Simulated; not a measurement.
What r²SCAN and CCSD(T) cost for C4H5Ga

C4H5Ga has 10 atoms, and is taken here as neutral and with spin multiplicity 1. A run at the CCSD(T)/def2-SVP level (113 basis functions) took 9.9 s, on 2 threads of an Intel Xeon Platinum 8488C (Sapphire Rapids). Every run below took under a minute.

Neighbour distances: Ga–C 2.09 Å, C–C 1.36 to 1.58 Å, C–H 1.09 to 1.10 Å. Single points, run with an electronic-structure code. Each run used 2 threads of an Intel Xeon Platinum 8488C (Sapphire Rapids).

Method   Basis                       Energy (hartree)  Correlation energy (hartree)  Wall time  Notes
MP2      def2-TZVPP (242 functions)  −2078.45769       −0.86006                      6.3 s      13 frozen orbitals
CCSD(T)  def2-SVP (113 functions)    −2077.97654       −0.79637                      9.9 s      13 frozen orbitals

No ratio is drawn from the two times, since the runs differ in settings.

Another geometry was used too. Neighbour distances: Ga–C 2.17 Å, C–C 1.34 to 1.57 Å, C–H 1.08 to 1.11 Å. Single point, computed with an electronic-structure code. Settings: def2-SVP (113 functions); no search from other starts. r²SCAN-D4 took 1.6 s on 2 threads of an Intel Xeon Platinum 8488C (Sapphire Rapids). Result: energy −2079.73518 hartree.

The CCSD(T)/def2-SVP run was launched with:
    dft run input.yaml --threads 2 --pin off --max-ram 4350MiB --events-out events.jsonl --progress --plain --runs-dir runs

Times are wall-clock times, each measured once on a host shared with other jobs, which makes it rough. The times of the program are those of a development build of December 2026. Unless noted, its times include a search for a lower state from other starts. The results hold for the settings shown, and need not be converged.
